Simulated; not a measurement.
# Timings for ZrSi11O24: r²SCAN and HSE06

The system is a supercell of composition ZrSi11O24. A run at the HSE06 level (36 atoms, 1×1×1 shifted k mesh) took 24 s, on one NVIDIA H100 GPU and 4 threads of an AMD EPYC 7R13 (Zen 3). Every run below took under a minute.

Cell: 36 atoms, edges of 9.902, 9.902 and 5.443 Å, angles of 90°, 90° and 120°, 12.84 Å³ per atom. Single points with forces, populations and analysis of states, computed with an electronic-structure code. Settings: a 1×1×1 shifted k mesh; no spin polarisation; symmetry off.

| Method | Basis | Gap (eV) | Largest force (eV/Å) | Wall time | Hardware |
| --- | --- | --- | --- | --- | --- |
| r²SCAN | PAW, 500 eV | 6.83 | 0.444 | 16 s | 4 threads, AMD EPYC 7R13 (Zen 3) |
| HSE06 | PAW, 420 eV | 8.08 | 0.382 | 24 s | 1 × NVIDIA H100 + 4 threads, AMD EPYC 7R13 (Zen 3) |

No ratio is drawn from the two times, since the runs differ in hardware and settings.

The HSE06 run was launched with `dft run in.yaml --threads 4 --pin off --max-ram 61750MiB --runs-dir r --events-out ev --progress --plain --backend cuda --devices 0, --max-vram 37GiB`.

Times are wall-clock times, each measured once on a shared host, where other jobs can slow it. Other jobs may have used the GPU too. The times of the program are those of a development build of December 2026. Gaps lie between the cell's highest filled and lowest empty level on the k mesh. The 1×1×1 mesh is coarse, and a denser one would cost more. The results hold for the settings shown, and need not be converged.
